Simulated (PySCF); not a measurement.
# Timings for C5H12GeO2: WP04 and PBE0

C5H12GeO2 (SMILES C=C(C)C[O][GeH2][O]C) has 20 atoms, and is taken here as neutral and with spin multiplicity 1. An NMR calculation at the PBE0/pcSseg-1 level (220 basis functions) took 28 s in PySCF, on 1 thread of an AMD EPYC 9R45 (Zen 5). Every run below took under a minute.

Neighbour distances include: Ge–O 1.77 to 1.78 Å, C–O 1.40 Å, C–C 1.34 to 1.51 Å, Ge–H 1.52 to 1.55 Å. NMR calculations, run with PySCF 2.14.0 (with in-house routines). Settings: pcSseg-1 (220 functions); density fitting. Each one ran with 1 thread of an AMD EPYC 9R45 (Zen 5).

| Method | Mean C shielding (ppm) | Mean H shielding (ppm) | HOMO–LUMO gap (eV) | Wall time | Notes |
| --- | --- | --- | --- | --- | --- |
| PBE0 | 100.2 | 27.42 | 7.55 | 28 s | continuum solvent, benzene; also field gradients |
| WP04 | 87.8 | 27.99 | 6.55 | 27 s |  |

No cost ratio is given, since the runs differ in settings.

Each time is the wall time of a single run on a host shared with other jobs, which makes it rough. The results hold for the settings shown, and need not be converged.
